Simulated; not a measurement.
# The cost of calculations on C5H10O

C5H10O (SMILES CC1CC(O)C1) has 16 atoms, and is taken here as neutral and with spin multiplicity 1. A run at the CCSD(T)/def2-SVP level (134 basis functions) finished in 80 s, on 2 threads of an AMD EPYC (Zen 3). Every run below took under five minutes.

Neighbour distances: C–O 1.39 Å, C–C 1.51 to 1.54 Å, O–H 0.96 Å, C–H 1.10 to 1.11 Å. Single points, computed with an electronic-structure code. Each run used 2 threads of an AMD EPYC (Zen 3).

| Method | Basis | Energy (hartree) | Correlation energy (hartree) | Wall time | Notes |
| --- | --- | --- | --- | --- | --- |
| MP2 | def2-TZVPP (326 functions) | −271.19582 | −1.09856 | 28 s | 6 frozen orbitals |
| CCSD(T) | def2-SVP (134 functions) | −270.77813 | −0.98459 | 80 s | 6 frozen orbitals |

No ratio is drawn from the two times, since the runs differ in settings.

Another geometry was used too. Neighbour distances: C–O 1.40 Å, C–C 1.52 to 1.54 Å, O–H 0.96 Å, C–H 1.09 to 1.10 Å. Single point, computed with an electronic-structure code. Settings: def2-SVP (134 functions); no search from other starts. r²SCAN-D4 took 1.3 s on 4 threads of an Arm Neoverse V2. Result: energy −271.38086 hartree.

The CCSD(T)/def2-SVP run was launched with `dft run input.yaml --threads 2 --pin off --max-ram 5220MiB --events-out events.jsonl --progress --plain --runs-dir runs`.

Each time is the wall time of a single run on a shared host, where other jobs can slow it. The program was a development build of December 2026, and later builds may differ in speed. Unless noted, its times include a search for a lower state from other starts. Results belong to these settings; their convergence is not shown here.
